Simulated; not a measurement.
Timings for BGeHF: PBE, CCSDT(Q) and more

BGeHF has 4 atoms, and is taken here as neutral and with spin multiplicity 2. A run at the CCSDT(Q)/cc-pVDZ level (60 basis functions) needed 4.7 min, on 1 thread of an Intel Xeon Platinum 8259CL (Cascade Lake). Every run below took under five minutes.

Neighbour distances: Ge–F 1.74 Å, B–Ge 1.90 Å, Ge–H 1.53 Å. Single points, run with an electronic-structure code. Settings: cc-pVDZ (60 functions). Each one ran with 1 thread of an Intel Xeon Platinum 8259CL (Cascade Lake).

Method         Energy (hartree)  Correlation energy (hartree)  Wall time  Notes
PBE            −2201.65946       –                             18 s       unrestricted
r²SCAN         −2202.04641       –                             33 s       unrestricted
HF             −2199.91147       –                             8.0 s      unrestricted
B3LYP          −2202.15772       –                             11 s       unrestricted
HSE06          −2201.71202       –                             12 s       unrestricted
PBE0           −2201.71692       –                             12 s       unrestricted
B2PLYP         −2201.58670       –                             22 s       16 frozen orbitals; unrestricted
MP2            −2200.21648       −0.30501                      11 s       16 frozen orbitals; unrestricted; also forces
RPA@PBE        −2200.40405       −0.54084                      22 s       16 frozen orbitals; unrestricted
MRCISD+Q(9,9)  −2200.25761       –                             82 s       frozen core; restricted open-shell
CCSD(T)        −2200.25854       −0.34707                      67 s       16 frozen orbitals; unrestricted
CCSDT(Q)       −2200.26221       −0.35072                      4.7 min    16 frozen orbitals; unrestricted

No ratio to PBE is drawn for the higher levels, because of different settings or searches for a lower state. ⟨S²⟩ of the unrestricted determinant reaches 1.50, against 0.75 for a pure spin state. CCSDT(Q) lies 3.67 millihartree below CCSD(T). The T1 diagnostic reaches 0.053, so coupled cluster is less dependable here than usual.

The CCSDT(Q) run was launched with:
    dft run in.yaml --threads 1 --pin off --events-out ev --progress --plain --max-ram 2393MiB

Times are wall-clock times, each measured once on a host shared with other jobs, which makes it rough. The program was a development build of December 2026, and later builds may differ in speed. Unless noted, its times include a search for a lower state from other starts. The results hold for the settings shown, and need not be converged.
